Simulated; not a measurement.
# How long does r²SCAN take for CH2FOS?

CH2FOS (SMILES F[S]1CO1) has 6 atoms, and is taken here as neutral and with spin multiplicity 2. A run at the r²SCAN-D4/def2-SVP level (70 basis functions) took 3.6 s, on 1 thread of an Arm Neoverse V1. Every run below took under ten seconds.

Neighbour distances include: S–F 1.78 Å, S–O 1.72 Å, C–S 1.75 Å, C–O 1.40 Å. Single points, run with an electronic-structure code. Settings: unrestricted. Each one ran with 1 thread of an Arm Neoverse V1.

| Method | Basis | Energy (hartree) | Wall time | Notes |
| --- | --- | --- | --- | --- |
| r²SCAN-D4 | def2-SVP (70 functions) | −612.02633 | 3.6 s | no search from other starts |
| HF | STO-3G (26 functions) | −603.45572 | 0.28 s |  |

No ratio is drawn from the two times, since the runs differ in settings. ⟨S²⟩ of the unrestricted determinant reaches 0.92, against 0.75 for a pure spin state.

The r²SCAN-D4/def2-SVP run was launched with `dft run input.yaml --threads 1 --pin off --max-ram 2610MiB --events-out events.jsonl --progress --plain --runs-dir runs`.

Each time is the wall time of a single run on a host shared with other jobs, which makes it rough. The program was a development build of December 2026, and later builds may differ in speed. Unless noted, its times include a search for a lower state from other starts. Results belong to these settings; their convergence is not shown here.
